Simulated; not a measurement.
CH3AuF3PS at 8 levels of theory: results, times and hardware

CH3AuF3PS has 10 atoms, and is taken here with a charge of +1 and with spin multiplicity 2. A run at the CCSD(T)/def2-TZVPP level (306 basis functions) finished in 1.9 min, on one NVIDIA H100 GPU and 2 threads of an AMD EPYC 7R13 (Zen 3). Every run below took under five minutes.

Neighbour distances: Au–S 2.24 Å, P–F 1.58 Å, C–S 1.81 Å, C–H 1.09 Å. No bond of normal length joins CH3AuS and PF3, which come within 2.69 Å. Single points, run with an electronic-structure code. Settings: unrestricted; core potential. Each one ran with one NVIDIA H100 GPU and 2 threads of an AMD EPYC 7R13 (Zen 3).

Method     Basis                       Energy (hartree)  Correlation energy (hartree)  Wall time  Notes
PBE-D4     def2-TZVPP (306 functions)  −1214.11246       –                             11 s
r²SCAN-D4  def2-TZVPP (306 functions)  −1214.58362       –                             13 s
B3LYP-D4   def2-TZVPP (306 functions)  −1214.81668       –                             8.5 s
PBE0-D4    def2-TZVPP (306 functions)  −1214.11744       –                             11 s
ωB97M-V    def2-TZVPP (306 functions)  −1214.49908       –                             17 s
B2PLYP     def2-TZVPP (306 functions)  −1214.13282       –                             10 s       14 frozen orbitals
MP2        def2-QZVPP (546 functions)  −1213.06345       −1.99766                      15 s       14 frozen orbitals
CCSD(T)    def2-TZVPP (306 functions)  −1212.90086       −1.87498                      1.9 min    14 frozen orbitals

No ratio to PBE-D4/def2-TZVPP is drawn for the higher levels, because of different settings or searches for a lower state.

The CCSD(T)/def2-TZVPP run was launched with:
    dft run in.yaml --threads 2 --pin off --events-out ev --progress --plain --max-ram 32768MiB --backend cuda --devices 0, --max-vram 18GiB

Each time is the wall time of a single run on a shared host, where other jobs can slow it. Other jobs may have used the GPU too. The program was a development build of December 2026, and later builds may differ in speed. Unless noted, its times include a search for a lower state from other starts. Results belong to these settings; their convergence is not shown here.
